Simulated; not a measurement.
# Timings for SiNH3Te: PBE, CCSD(T) and more

SiNH3Te has 6 atoms, and is taken here as neutral and with spin multiplicity 1. A run at the CCSD(T)/def2-TZVPP level (165 basis functions) needed 57 s, on 2 threads of an Arm Neoverse V2.

Neighbour distances include: Si–Te 2.42 Å, N–Te 2.17 Å, Si–N 1.73 Å, Si–H 1.48 Å. Single points, computed with an electronic-structure code. Settings: def2-TZVPP (165 functions); core potential. Hardware for each run: 2 threads of an Arm Neoverse V2.

| Method | Energy (hartree) | Correlation energy (hartree) | HOMO–LUMO gap (eV) | Wall time | Notes |
| --- | --- | --- | --- | --- | --- |
| PBE-D4 | −613.88441 | – | – | 2.5 s |  |
| r²SCAN-D4 | −614.14899 | – | – | 4.2 s |  |
| B3LYP-D4 | −614.21857 | – | – | 3.5 s |  |
| PBE0-D4 | −613.92771 | – | 4.10 | 3.4 s |  |
| ωB97M-V | −614.02577 | – | – | 11 s |  |
| CCSD(T) | −612.96491 | −0.81583 | – | 57 s | 10 frozen orbitals |

On like hardware and at like settings, r²SCAN-D4 took about 1.7 times as long as PBE-D4, ωB97M-V about 4.4 times and CCSD(T) about 22 times.

The CCSD(T) run was launched with `dft run in.yaml --threads 2 --pin off --events-out ev --progress --plain --max-ram 4352MiB`.

Times are wall-clock times, each measured once on a host shared with other jobs, which makes it rough. The times of the program are those of a development build of December 2026. Unless noted, its times include a search for a lower state from other starts. Results belong to these settings; their convergence is not shown here.
